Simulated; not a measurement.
# LiGaH2 at 6 levels of theory: results, times and hardware

LiGaH2 has 4 atoms, and is taken here as neutral and with spin multiplicity 1. A run at the CCSD(T)/def2-TZVPP level (95 basis functions) needed 3.0 s, on 2 threads of an Arm Neoverse V2.

Neighbour distances: Li–Ga 2.39 Å, Ga–H 1.61 to 1.84 Å, Li–H 1.73 Å. Single points, run with an electronic-structure code. Settings: def2-TZVPP (95 functions). Each run used 2 threads of an Arm Neoverse V2.

| Method | Energy (hartree) | Correlation energy (hartree) | HOMO–LUMO gap (eV) | Wall time | Notes |
| --- | --- | --- | --- | --- | --- |
| PBE-D4 | −1933.21807 | – | – | 0.75 s |  |
| r²SCAN-D4 | −1933.51780 | – | – | 1.9 s |  |
| B3LYP-D4 | −1933.60591 | – | – | 0.95 s |  |
| PBE0-D4 | −1933.26134 | – | 3.41 | 0.85 s |  |
| ωB97M-V | −1933.41520 | – | – | 3.5 s |  |
| CCSD(T) | −1932.12544 | −0.30349 | – | 3.0 s | 9 frozen orbitals |

With matching settings and hardware, ωB97M-V took about 1.8 times as long as r²SCAN-D4, and CCSD(T) about 1.6 times. No ratio to r²SCAN-D4 is drawn for B3LYP-D4 or PBE0-D4, because of a very short run.

The CCSD(T) run was launched with `dft run in.yaml --threads 2 --pin off --events-out ev --progress --plain --max-ram 4352MiB`.

Times are wall-clock times, each measured once on a shared host, where other jobs can slow it. The times of the program are those of a development build of December 2026. Unless noted, its times include a search for a lower state from other starts. Results belong to these settings; their convergence is not shown here.
